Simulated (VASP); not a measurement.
# What PBE and HSE06 cost for CsAu3As2

The system is a crystal of composition CsAu3As2. A run at the HSE06 level (6 atoms, 2×2×2 k mesh) finished in 7.5 min in VASP, with 1 MPI rank on an Intel Xeon Platinum 8488C (Sapphire Rapids). Every run below took under ten minutes.

Cell: 6 atoms, space group P-3m1, edges of 6.230, 6.230 and 5.163 Å, angles of 90°, 90° and 120°, 28.92 Å³ per atom. Single points with forces and stress, run with VASP 6.6.1. Settings: no spin polarisation.
- PBE (plane waves to 520 eV with PAW (As, Au, Cs_sv); 6×6×7 mesh; also fields on a grid): 7.3 min with 1 MPI rank on an Intel Xeon Platinum 8259CL (Cascade Lake); no gap, pressure 3.9 GPa, largest force 1.404 eV/Å
- HSE06 (plane waves to 400 eV with PAW (As, Au, Cs_sv); 2×2×2 mesh): 7.5 min with 1 MPI rank on an Intel Xeon Platinum 8488C (Sapphire Rapids); no gap, pressure 3.0 GPa, largest force 0.633 eV/Å

No cost ratio is given, since the runs differ in hardware and settings. The forces show that the atoms are well away from equilibrium. The time of HSE06 includes a first step with PBE, which took 19 s.

Each step of the HSE06 run was launched with `mpirun -np 1 vasp_std > vasp.out`.

Each time is the wall time of a single run on a host shared with other jobs, which makes it rough. The 2×2×2 mesh is coarse, and a denser one would cost more. The results hold for the settings shown, and need not be converged.
